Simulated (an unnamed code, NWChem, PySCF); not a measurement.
# ScNH3OF at 4 levels of theory: results, times and hardware

ScNH3OF (SMILES [NH2][Sc]([OH])[F]) has 7 atoms, and is taken here as neutral and with spin multiplicity 1. A run at the B3LYP/6-31G* level (90 basis functions) finished in 23 s in NWChem, on 1 thread of an Intel Xeon 6975P-C (Granite Rapids).

Neighbour distances include: Sc–F 1.80 Å, Sc–O 1.80 Å, Sc–N 1.99 Å, O–H 0.96 Å. Single points with forces, run with NWChem 7.3.0. Hardware for each run: 1 thread of an Intel Xeon 6975P-C (Granite Rapids).

| Method | Basis | Energy (hartree) | HOMO–LUMO gap (eV) | Dipole (D) | Wall time | Notes |
| --- | --- | --- | --- | --- | --- | --- |
| HF | 3-21G (60 functions) | −985.48679 | 10.85 | 2.52 | 4.2 s |  |
| B3LYP | 6-31G* (90 functions) | −992.46854 | 4.76 | 2.08 | 23 s | Cartesian functions |

No cost ratio is given, since the runs differ in settings.

The starting geometry is the same as above. Geometry optimisation, computed with the unnamed code. Settings: def2-SVPD (124 functions), r²SCAN-D4 on 2 threads of an Arm Neoverse V1. Result: energy −992.13814 hartree, dipole 1.84 D.

The geometry is the same as at the start above. Single point, computed with PySCF 2.14.0. Settings: 6-31G** (91 functions), BLYP on 1 thread of an Arm Neoverse V1. Result: energy −992.43095 hartree, HOMO–LUMO gap 3.00 eV, dipole 1.97 D.

The B3LYP/6-31G* run was launched with `nwchem test.nw > test.out`.

Each time is the wall time of a single run on a shared host, where other jobs can slow it. The unnamed code was a development build of December 2026. Results belong to these settings; their convergence is not shown here.
